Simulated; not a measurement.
# How long does CCSD(T) take for CH6FNOSi2?

CH6FNOSi2 (SMILES O[Si]1([SiH3])NC1F) has 12 atoms, and is taken here as neutral and with spin multiplicity 1. A run at the CCSD(T)/def2-TZVPP level (292 basis functions) needed 9.5 s, on one NVIDIA H100 GPU and 2 threads of an AMD EPYC 7R13 (Zen 3). Every run below took under ten seconds.

Neighbour distances include: Si–Si 2.33 Å, Si–O 1.64 Å, Si–N 1.69 Å, Si–C 1.85 Å. Single points, computed with an electronic-structure code. Hardware for each run: one NVIDIA H100 GPU and 2 threads of an AMD EPYC 7R13 (Zen 3).

| Method | Basis | Energy (hartree) | Correlation energy (hartree) | HOMO–LUMO gap (eV) | Dipole (D) | Wall time | Notes |
| --- | --- | --- | --- | --- | --- | --- | --- |
| PBE-D4 | def2-TZVPP (292 functions) | −850.09881 | – | 4.74 | 1.53 | 3.7 s | also forces |
| r²SCAN-D4 | def2-TZVPP (292 functions) | −850.49765 | – | 5.20 | 1.58 | 4.0 s | also forces |
| PBE0-D4 | def2-TZVPP (292 functions) | −850.15742 | – | 6.87 | – | 3.7 s |  |
| ωB97M-V | def2-TZVPP (292 functions) | −850.54977 | – | 10.81 | 1.70 | 8.0 s | also forces |
| ωB97X-V | def2-TZVPP (292 functions) | −850.49868 | – | 11.22 | – | 6.0 s |  |
| B2PLYP | def2-TZVPP (292 functions) | −850.25523 | – | – | – | 4.7 s | 14 frozen orbitals |
| MP2 | def2-QZVPP (548 functions) | −849.34722 | −1.18649 | – | – | 6.0 s | 14 frozen orbitals |
| CCSD(T) | def2-TZVPP (292 functions) | −849.31284 | −1.18287 | – | – | 9.5 s | 14 frozen orbitals |

No ratio to PBE-D4/def2-TZVPP is drawn for the higher levels, because of different settings or a GPU on a shared host.

The CCSD(T)/def2-TZVPP run was launched with `dft run in.yaml --threads 2 --pin off --events-out ev --progress --plain --max-ram 22528MiB --backend cuda --devices 0, --max-vram 18GiB`.

Each time is the wall time of a single run on a shared host, where other jobs can slow it. Other jobs may have used the GPU too. The times of the program are those of a development build of December 2026. Unless noted, its times include a search for a lower state from other starts. The results hold for the settings shown, and need not be converged.
